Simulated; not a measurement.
# How long does r²SCAN take for Ta3MoGe?

The system is a crystal of composition Ta3MoGe. A run at the r²SCAN level (5 atoms, 12×12×12 k mesh) took 2.0 min, on 1 thread of an Intel Xeon at 2.7 GHz.

Cell: 5 atoms, space group R3m, edges of 5.358 Å, angles of 51°, 17.15 Å³ per atom. Single points with forces and stress, computed with an electronic-structure code. Settings: a 12×12×12 k mesh; no spin polarisation. Each one ran with 1 thread of an Intel Xeon at 2.7 GHz.
- PBE (plane waves to 420 eV with PAW; also bands on a path, DOS, Bader charges, populations and fields on a grid): 4.2 min; no gap, pressure 0.0 GPa, largest force 0.003 eV/Å
- r²SCAN (plane waves to 500 eV with PAW): 2.0 min; no gap, pressure −3.1 GPa, largest force 0.111 eV/Å

No ratio is drawn from the two times, since the runs differ in settings.

The r²SCAN run was launched with `dft run input.yaml --threads 1 --pin off --max-ram 2560MiB --backend cpu --events-out ev --progress --plain --runs-dir out`.

Each time is the wall time of a single run on a host shared with other jobs, which makes it rough. The program was a development build of December 2026, and later builds may differ in speed. Results belong to these settings; their convergence is not shown here.
